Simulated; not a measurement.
# Timings for Be7H24O7: PBE, PBE0 and more

Be7H24O7 has 38 atoms, and is taken here with a charge of +1 and with spin multiplicity 2. A run at the PBE0-D4/def2-SVP level (281 basis functions) needed 34 s, on 4 threads of an AMD EPYC 7B13 (Zen 3).

Neighbour distances include: Be–O 1.61 to 1.91 Å, Be–Be 2.22 to 2.24 Å, O–H 0.97 to 1.07 Å, Be–H 1.36 to 1.56 Å. No bond of normal length joins Be7H20O7, H, H2 and H, which come within 0.80 Å. Single points, computed with an electronic-structure code. Settings: def2-SVP (281 functions); unrestricted; no search from other starts. Each one ran with 4 threads of an AMD EPYC 7B13 (Zen 3).

| Method | Energy (hartree) | Wall time | Notes |
| --- | --- | --- | --- |
| BLYP-D4 | −643.63593 | 32 s | started from an earlier run |
| PBE-D4 | −642.96278 | 33 s | started from an earlier run |
| PBE0-D4 | −643.00337 | 34 s |  |

No ratio to PBE-D4 is drawn for PBE0-D4, since the runs differ in settings.

The PBE0-D4 run was launched with `dft run in.yaml --threads 4 --pin off --events-out ev --progress --plain --max-ram 6963MiB`.

Times are wall-clock times, each measured once on a shared host, where other jobs can slow it. The times of the program are those of a development build of December 2026. The results hold for the settings shown, and need not be converged.
